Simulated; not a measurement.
# Timings for C4H6Se: LDA, CCSD(T) and more

C4H6Se (SMILES C=CC(C)=[Se]) has 11 atoms, and is taken here as neutral and with spin multiplicity 1. A run at the CCSD(T)/def2-TZVPP level (256 basis functions) took 3.3 min, on 4 threads of an Arm Neoverse V2.

Neighbour distances: C–Se 1.78 Å, C–C 1.34 to 1.49 Å, C–H 1.08 to 1.10 Å. Single points, run with an electronic-structure code. Hardware for each run: 4 threads of an Arm Neoverse V2.

| Method | Basis | Energy (hartree) | Correlation energy (hartree) | HOMO–LUMO gap (eV) | Dipole (D) | Wall time | Notes |
| --- | --- | --- | --- | --- | --- | --- | --- |
| LDA | def2-TZVPP (256 functions) | −2552.72078 | – | 1.36 | – | 1.6 s |  |
| BLYP-D4 | def2-TZVPP (256 functions) | −2557.59158 | – | 1.39 | – | 2.6 s |  |
| B97M-V | def2-TZVPP (256 functions) | −2557.17663 | – | 1.89 | – | 11 s |  |
| r²SCAN-D4 | def2-TZVPP (256 functions) | −2557.50158 | – | 1.66 | 3.13 | 6.0 s | also forces |
| CAM-B3LYP-D4 | def2-TZVPP (256 functions) | −2557.64255 | – | 5.66 | – | 4.3 s |  |
| HSE06-D4 | def2-TZVPP (256 functions) | −2557.12879 | – | 2.56 | – | 3.5 s |  |
| PBE0-D4 | def2-TZVPP (256 functions) | −2557.13535 | – | 3.32 | – | 3.5 s |  |
| B2PLYP | def2-TZVPP (256 functions) | −2557.08462 | – | – | – | 7.0 s | 13 frozen orbitals |
| MP2 | def2-QZVPP (497 functions) | −2556.14675 | −1.27073 | – | – | 34 s | 13 frozen orbitals |
| RPA@PBE | def2-TZVPP (256 functions) | −2556.24839 | −1.48463 | – | – | 6.5 s | 13 frozen orbitals |
| CCSD(T) | def2-TZVPP (256 functions) | −2555.82623 | −1.00438 | – | – | 3.3 min | 13 frozen orbitals |

On like hardware and at like settings, B2PLYP/def2-TZVPP took about 4.4 times as long as LDA/def2-TZVPP, RPA@PBE/def2-TZVPP about 4.1 times and CCSD(T)/def2-TZVPP about 120 times. No ratio to LDA/def2-TZVPP is drawn for r²SCAN-D4/def2-TZVPP or MP2/def2-QZVPP, since the runs differ in settings.

The CCSD(T)/def2-TZVPP run was launched with `dft run in.yaml --threads 4 --pin off --events-out ev --progress --plain --max-ram 10444MiB`.

Times are wall-clock times, each measured once on a host shared with other jobs, which makes it rough. The program was a development build of December 2026, and later builds may differ in speed. Unless noted, its times include a search for a lower state from other starts. The results hold for the settings shown, and need not be converged.
